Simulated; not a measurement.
# What PBE and HSE06 cost for NaSi71N96H

The system is a supercell of composition NaSi71N96H with a charge of −2 per cell. A run at the HSE06 level (169 atoms, 1×1×1 k mesh) took 9.9 min, on 8 threads of an Intel Xeon at 2.5 GHz (Skylake/Cascade Lake), building on an earlier run.

Cell: 169 atoms, edges of 13.273, 13.273 and 11.705 Å, angles of 90°, 90° and 120°, 10.57 Å³ per atom. Single points with forces, computed with an electronic-structure code. Settings: a 1×1×1 k mesh; no spin polarisation.

| Method | Basis | Gap (eV) | Largest force (eV/Å) | Wall time | Hardware | Notes |
| --- | --- | --- | --- | --- | --- | --- |
| PBE | PAW (an earlier set), 420 eV | 3.79 | 0.014 | 4.4 s | 1 × NVIDIA H100 + 4 threads, AMD EPYC 7R13 (Zen 3) | started from an earlier run |
| r²SCAN | PAW (an earlier set), 500 eV | 4.39 | 0.398 | 68 s | 8 threads, Intel Xeon at 2.5 GHz (Skylake/Cascade Lake) |  |
| HSE06 | PAW (an earlier set), 420 eV | 5.19 | 0.450 | 9.9 min | 8 threads, Intel Xeon at 2.5 GHz (Skylake/Cascade Lake) | started from an earlier run; also populations and analysis of states |

No ratio to PBE is drawn for r²SCAN or HSE06, since the runs differ in hardware and settings. From PBE to HSE06 the gap goes from 3.79 to 5.19 eV.

The HSE06 run was launched with `dft run input.yaml --threads 8 --pin off --max-ram 19783MiB --backend cpu --events-out ev --progress --plain --runs-dir out`.

Each time is the wall time of a single run on a shared host, where other jobs can slow it. Other jobs may have used the GPU too. The program was a development build of December 2026, and later builds may differ in speed. Gaps lie between the cell's highest filled and lowest empty level on the k mesh. The results hold for the settings shown, and need not be converged.
